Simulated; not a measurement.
# How long does PBE0 take for ZrCl3F2?

ZrCl3F2 has 6 atoms, and is taken here as neutral and with spin multiplicity 2. A geometry optimisation at the PBE0-D4/def2-SVP level (113 basis functions) took 4.0 min, on 4 threads of an Arm Neoverse V1.

Neighbour distances at the start: Zr–Cl 2.34 Å, Zr–F 1.90 Å, Cl–F 1.59 Å. No bond of normal length joins ZrCl2F and ClF, which come within 3.17 Å. Geometry optimisation, computed with an electronic-structure code. Settings: def2-SVP (113 functions); unrestricted; core potential. PBE0-D4 took 4.0 min on 4 threads of an Arm Neoverse V1. Result: energy −1626.40082 hartree, dipole 1.10 D.

Neighbour distances at the start: Zr–Cl 2.34 Å, Zr–F 1.90 Å, Cl–F 1.60 Å. No bond of normal length joins ZrCl2F and ClF, which come within 3.71 Å. Geometry optimisation, run with an electronic-structure code. Settings: def2-SVP (113 functions); unrestricted; core potential. PBE-D4 took 2.0 min on 4 threads of an Arm Neoverse V1. Result: energy −1626.32924 hartree, dipole 1.05 D.

The PBE0-D4 run was launched with `dft run input.yaml --threads 4 --pin off --max-ram 5120MiB --backend cpu --events-out ev --progress --plain --runs-dir out`.

Times are wall-clock times, each measured once on a host shared with other jobs, which makes it rough. The program was a development build of December 2026, and later builds may differ in speed. Unless noted, its times include a search for a lower state from other starts. The results hold for the settings shown, and need not be converged.
